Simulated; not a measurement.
InSnSiO: results and run times by method

InSnSiO (SMILES [O]1[Si]2=[Sn-][In]12) has 4 atoms, and is taken here with a charge of −1 and with spin multiplicity 3, which need not be its ground state. A run at the CCSD(T)/def2-SVPD level (111 basis functions) finished in 99 s, on 2 threads of an Intel Xeon Platinum 8259CL (Cascade Lake).

Neighbour distances include: In–Sn 3.05 Å, Sn–Si 2.67 Å, In–Si 2.97 Å, In–O 2.26 Å. Single points, run with an electronic-structure code. Settings: unrestricted; core potential. Each run used 2 threads of an Intel Xeon Platinum 8259CL (Cascade Lake).

Method   Basis                        Energy (hartree)  Correlation energy (hartree)  Wall time  Notes
PBE0     def2-TZVPD (195 functions)   −769.11658        –                             32 s       also forces
MP2      def2-TZVPPD (200 functions)  −767.41171        −0.92191                      44 s       14 frozen orbitals
CCSD(T)  def2-SVPD (111 functions)    −766.79456        −0.50753                      99 s       14 frozen orbitals

No ratio to PBE0/def2-TZVPD is drawn for MP2/def2-TZVPPD or CCSD(T)/def2-SVPD, since the runs differ in settings. ⟨S²⟩ of the unrestricted determinant reaches 2.30, against 2.00 for a pure spin state.

Another geometry was used too. Neighbour distances include: In–Sn 2.94 Å, Sn–Si 2.48 Å, In–Si 2.94 Å, In–O 2.29 Å. Single point, computed with an electronic-structure code. Settings: def2-SVPD (111 functions); unrestricted; no search from other starts; core potential. r²SCAN-D4 took 5.4 s on 2 threads of an Intel Xeon Platinum 8259CL (Cascade Lake). Result: energy −769.20016 hartree.

The highest filled level lies above zero in at least one run, where the extra charge is then held only by the finite basis.

The CCSD(T)/def2-SVPD run was launched with:
    dft run input.yaml --threads 2 --pin off --max-ram 4350MiB --events-out events.jsonl --progress --plain --runs-dir runs

Times are wall-clock times, each measured once on a host shared with other jobs, which makes it rough. The times of the program are those of a development build of December 2026. Unless noted, its times include a search for a lower state from other starts. Results belong to these settings; their convergence is not shown here.
